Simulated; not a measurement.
# Timings for C2H4ClCu: PBE, PBE0 and more

C2H4ClCu has 8 atoms, and is taken here with a charge of −1 and with spin multiplicity 2. A run at the PBE0-D4/def2-TZVPD level (204 basis functions) finished in 7.5 s, on 4 threads of an Arm Neoverse V2, building on an earlier run.

Neighbour distances: Cu–Cl 2.10 Å, Cu–C 2.03 Å, C–C 1.39 Å, C–H 1.10 Å. Single points, computed with an electronic-structure code. Settings: def2-TZVPD (204 functions); unrestricted; no search from other starts; started from an earlier run. Hardware for each run: 4 threads of an Arm Neoverse V2.
- PBE-D4: 4.8 s; energy −2178.92422 hartree
- r²SCAN-D4: 10 s; energy −2179.36827 hartree
- PBE0-D4: 7.5 s; energy −2178.96133 hartree

No ratio to PBE-D4 is drawn for r²SCAN-D4 or PBE0-D4, because of a start from an earlier run. The highest filled level lies above zero in at least one run, where the extra charge is then held only by the finite basis.

The PBE0-D4 run was launched with `dft run in.yaml --threads 4 --pin off --events-out ev --progress --plain --max-ram 3916MiB`.

Times are wall-clock times, each measured once on a shared host, where other jobs can slow it. The times of the program are those of a development build of December 2026. Results belong to these settings; their convergence is not shown here.
